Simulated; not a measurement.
# Timings for C2H5CaClSi: HF and r²SCAN

C2H5CaClSi has 10 atoms, and is taken here as neutral and with spin multiplicity 1. A run at the r²SCAN-D4/def2-SVP level (113 basis functions) needed 2.2 s, on 2 threads of an Arm Neoverse V2. Every run below took under ten seconds.

Neighbour distances include: Ca–Cl 2.67 Å, Ca–Si 2.86 Å, Si–Cl 2.11 Å, Ca–C 2.74 Å. Single points, run with an electronic-structure code. Each run used 2 threads of an Arm Neoverse V2.

| Method | Basis | Energy (hartree) | Wall time | Notes |
| --- | --- | --- | --- | --- |
| r²SCAN-D4 | def2-SVP (113 functions) | −1505.89481 | 2.2 s | no search from other starts |
| HF | STO-3G (46 functions) | −1487.72030 | 0.20 s |  |

No ratio is drawn from the two times, since the runs differ in settings.

The r²SCAN-D4/def2-SVP run was launched with `dft run input.yaml --threads 2 --pin off --max-ram 4350MiB --events-out events.jsonl --progress --plain --runs-dir runs`.

Each time is the wall time of a single run on a shared host, where other jobs can slow it. The program was a development build of December 2026, and later builds may differ in speed. Unless noted, its times include a search for a lower state from other starts. Results belong to these settings; their convergence is not shown here.
